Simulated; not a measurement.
# H2S3 at 6 levels of theory: results, times and hardware

H2S3 has 5 atoms, and is taken here as neutral and with spin multiplicity 1. A run at the CCSD(T)/def2-TZVPP level (154 basis functions) took 22 s, on 2 threads of an Arm Neoverse V2.

Neighbour distances: S–S 1.92 to 2.56 Å, S–H 1.34 Å. Single points, run with an electronic-structure code. Settings: def2-TZVPP (154 functions). Each run used 2 threads of an Arm Neoverse V2.
- PBE-D4: 1.8 s; energy −1195.27069 hartree
- r²SCAN-D4: 4.2 s; energy −1195.68897 hartree
- B3LYP-D4: 2.7 s; energy −1195.83181 hartree
- PBE0-D4: 2.9 s; energy −1195.35410 hartree, HOMO–LUMO gap 2.08 eV
- ωB97M-V: 11 s; energy −1195.69521 hartree
- CCSD(T) (15 frozen orbitals): 22 s; energy −1194.34435 hartree, correlation energy −0.61939 hartree

On like hardware and at like settings, r²SCAN-D4 took about 2.4 times as long as PBE-D4, ωB97M-V about 6.0 times and CCSD(T) about 12 times.

The CCSD(T) run was launched with `dft run in.yaml --threads 2 --pin off --events-out ev --progress --plain --max-ram 4352MiB`.

Each time is the wall time of a single run on a shared host, where other jobs can slow it. The times of the program are those of a development build of December 2026. Unless noted, its times include a search for a lower state from other starts. The results hold for the settings shown, and need not be converged.
